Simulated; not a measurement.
# AlSi2HBrCl: results and run times by method

AlSi2HBrCl has 6 atoms, and is taken here as neutral and with spin multiplicity 1. A run at the r²SCAN-D4/def2-SVP level (109 basis functions) finished in 2.0 s, on 2 threads of an Intel Xeon Platinum 8375C (Ice Lake). Every run below took under ten seconds.

Neighbour distances: Al–Cl 2.30 Å, Al–Si 2.38 Å, Br–H 1.41 Å. No bond of normal length joins AlSi2Cl and HBr, which come within 2.20 Å. Single points, computed with an electronic-structure code. Each one ran with 2 threads of an Intel Xeon Platinum 8375C (Ice Lake).

| Method | Basis | Energy (hartree) | HOMO–LUMO gap (eV) | Wall time | Notes |
| --- | --- | --- | --- | --- | --- |
| r²SCAN-D4 | def2-SVP (109 functions) | −3855.42599 | 0.51 | 2.0 s | no search from other starts |
| HF | STO-3G (55 functions) | −3809.78822 | – | 0.83 s |  |

No cost ratio is given, since the runs differ in settings.

The r²SCAN-D4/def2-SVP run was launched with `dft run input.yaml --threads 2 --pin off --max-ram 4350MiB --events-out events.jsonl --progress --plain --runs-dir runs`.

Each time is the wall time of a single run on a host shared with other jobs, which makes it rough. The program was a development build of December 2026, and later builds may differ in speed. Unless noted, its times include a search for a lower state from other starts. The results hold for the settings shown, and need not be converged.
